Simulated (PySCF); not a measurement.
# Timings for C6H8N2OS: B97-2 and PBE0

C6H8N2OS (SMILES CC(C)c1nnc(C=O)s1) has 18 atoms, and is taken here as neutral and with spin multiplicity 1. An NMR calculation at the PBE0/pcSseg-1 level (217 basis functions) needed 20 s in PySCF, on 1 thread of an AMD EPYC 9R45 (Zen 5).

Neighbour distances include: C–S 1.73 to 1.74 Å, N–N 1.34 Å, C–O 1.20 Å, C–N 1.30 to 1.31 Å. NMR calculations, computed with PySCF 2.14.0 (with in-house routines). Settings: pcSseg-1 (217 functions); density fitting. Each one ran with 1 thread of an AMD EPYC 9R45 (Zen 5).
- B97-2: 20 s; mean C shielding 79.3 ppm, mean H shielding 28.64 ppm, HOMO–LUMO gap 5.00 eV
- PBE0 (continuum solvent, methanol): 20 s; mean C shielding 76.3 ppm, mean H shielding 28.45 ppm, HOMO–LUMO gap 5.50 eV

No cost ratio is given, since the runs differ in settings.

Each time is the wall time of a single run on a host shared with other jobs, which makes it rough. The results hold for the settings shown, and need not be converged.
